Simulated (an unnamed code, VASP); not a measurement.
# Ba12O12: results and run times by method

The system is a slab of composition Ba12O12. A run at the HSE06 level (24 atoms, 4×3×1 k mesh) took 18 s in the unnamed code, on one NVIDIA GB200 GPU and 8 threads of an Arm Neoverse V2.

Cell: 24 atoms, edges of 3.882, 5.490 and 34.353 Å, angles of 90°. Single point with forces, populations and analysis of states, run with the unnamed code. Settings: plane waves to 420 eV with PAW; a 4×3×1 k mesh; no spin polarisation. HSE06 took 18 s on one NVIDIA GB200 GPU and 8 threads of an Arm Neoverse V2. Result: gap 2.49 eV, largest force 0.150 eV/Å.

The cell is the same as above. Single point with forces and stress, computed with VASP 6.6.1. Settings: plane waves to 520 eV with PAW (Ba_sv, O); a 6×4×1 k mesh; no spin polarisation; PBEsol. Result: gap 1.69 eV, largest force 0.417 eV/Å.

The HSE06 run was launched with `dft run in.yaml --threads 8 --pin off --max-ram 118750MiB --runs-dir r --events-out ev --progress --plain --backend cuda --devices 0, --max-vram 170GiB`.

Each time is the wall time of a single run on a host shared with other jobs, which makes it rough. Other jobs may have used the GPU too. The times of the unnamed code are those of a development build of December 2026. Gaps lie between the cell's highest filled and lowest empty level on the k mesh. The results hold for the settings shown, and need not be converged.
